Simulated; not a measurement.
# CH6INSi at 2 levels of theory: results, times and hardware

CH6INSi has 10 atoms, and is taken here with a charge of +1 and with spin multiplicity 2. A run at the RPA@HF/def2-TZVPD level (230 basis functions) took 1.8 min, on 4 threads of an Intel Xeon 6975P-C (Granite Rapids).

Neighbour distances include: Si–I 2.28 Å, Si–N 1.57 Å, Si–C 1.71 Å, Si–H 1.36 Å. The geometry need not be a minimum. Single point, run with an electronic-structure code. Settings: def2-TZVPD (230 functions); unrestricted; core potential. RPA@HF (11 frozen orbitals) took 1.8 min on 4 threads of an Intel Xeon 6975P-C (Granite Rapids). Result: energy −682.22111 hartree, correlation energy −1.06550 hartree.

Another geometry was used too. Neighbour distances include: Si–I 2.45 Å, Si–N 1.75 Å, Si–C 2.00 Å, Si–H 1.33 Å. The geometry need not be a minimum. Single point with forces, run with an electronic-structure code. Settings: def2-TZVP (185 functions); unrestricted; core potential. ωB97X took 23 s on 4 threads of an Intel Xeon 6975P-C (Granite Rapids). Result: energy −683.43037 hartree.

The RPA@HF/def2-TZVPD run was launched with `dft run in.yaml --threads 4 --pin off --events-out ev --progress --plain --max-ram 10444MiB`.

Each time is the wall time of a single run on a shared host, where other jobs can slow it. The program was a development build of December 2026, and later builds may differ in speed. Unless noted, its times include a search for a lower state from other starts. The results hold for the settings shown, and need not be converged.
